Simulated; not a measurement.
# The cost of calculations on SnCl4

SnCl4 has 5 atoms, and is taken here as neutral and with spin multiplicity 1. A run at the r²SCAN-D4/def2-SVP level (98 basis functions) finished in 3.6 s, on 1 thread of an Arm Neoverse V1. Every run below took under ten seconds.

Neighbour distances: Sn–Cl 2.39 Å, Cl–Cl 1.99 Å. No bond of normal length joins SnCl2 and Cl2, which come within 3.12 Å. Single points, run with an electronic-structure code. Hardware for each run: 1 thread of an Arm Neoverse V1.
- r²SCAN-D4 (def2-SVP, 98 functions; no search from other starts; core potential): 3.6 s; energy −2054.55531 hartree
- HF (STO-3G, 63 functions): 1.1 s; energy −7781.69550 hartree

No ratio is drawn from the two times, since the runs differ in settings.

The r²SCAN-D4/def2-SVP run was launched with `dft run input.yaml --threads 1 --pin off --max-ram 2610MiB --events-out events.jsonl --progress --plain --runs-dir runs`.

Times are wall-clock times, each measured once on a host shared with other jobs, which makes it rough. The program was a development build of December 2026, and later builds may differ in speed. Unless noted, its times include a search for a lower state from other starts. The results hold for the settings shown, and need not be converged.
